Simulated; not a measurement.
# BSi5 at 11 levels of theory: results, times and hardware

BSi5 has 6 atoms, and is taken here with a charge of −1 and with spin multiplicity 1. A run at the CCSD(T)/def2-TZVPPD level (277 basis functions) needed 11 min, on 4 threads of an Arm Neoverse V2, building on an earlier run.

Neighbour distances: Si–Si 2.25 to 2.49 Å, B–Si 1.89 to 2.10 Å. Single points, computed with an electronic-structure code. Settings: no search from other starts. Each run used 4 threads of an Arm Neoverse V2.

| Method | Basis | Energy (hartree) | Correlation energy (hartree) | HOMO–LUMO gap (eV) | Wall time | Notes |
| --- | --- | --- | --- | --- | --- | --- |
| PBE-D4 | def2-TZVPD (252 functions) | −1471.60005 | – | 1.43 | 3.3 s | started from an earlier run |
| B97M-V | def2-TZVPD (252 functions) | −1471.98880 | – | 1.68 | 14 s | started from an earlier run |
| r²SCAN-D4 | def2-TZVPD (252 functions) | −1472.19050 | – | 1.58 | 8.0 s | started from an earlier run |
| HF | 6-31G (74 functions) | −1468.99256 | – | 6.67 | 0.40 s |  |
| B3LYP-D4 | 6-31G (74 functions) | −1472.19305 | – | 2.46 | 0.95 s |  |
| HSE06-D4 | def2-TZVPD (252 functions) | −1471.67539 | – | 2.05 | 6.0 s | started from an earlier run |
| PBE0-D4 | def2-TZVPD (252 functions) | −1471.70735 | – | 2.76 | 7.0 s | started from an earlier run |
| B2PLYP | def2-TZVPD (252 functions) | −1471.69792 | – | – | 23 s | 26 frozen orbitals; started from an earlier run; also forces |
| MP2 | def2-TZVPD (252 functions) | −1469.94059 | −0.68163 | – | 6.0 s | 26 frozen orbitals; started from an earlier run |
| RPA@PBE | def2-TZVPD (252 functions) | −1470.30981 | −1.12344 | – | 7.5 s | 26 frozen orbitals; started from an earlier run |
| CCSD(T) | def2-TZVPPD (277 functions) | −1470.02400 | −0.76480 | – | 11 min | 26 frozen orbitals; started from an earlier run |

No ratio to PBE-D4/def2-TZVPD is drawn for the higher levels, because of different settings or a start from an earlier run.

The CCSD(T)/def2-TZVPPD run was launched with `dft run in.yaml --threads 4 --pin off --events-out ev --progress --plain --max-ram 4787MiB`.

Times are wall-clock times, each measured once on a host shared with other jobs, which makes it rough. The times of the program are those of a development build of December 2026. Results belong to these settings; their convergence is not shown here.
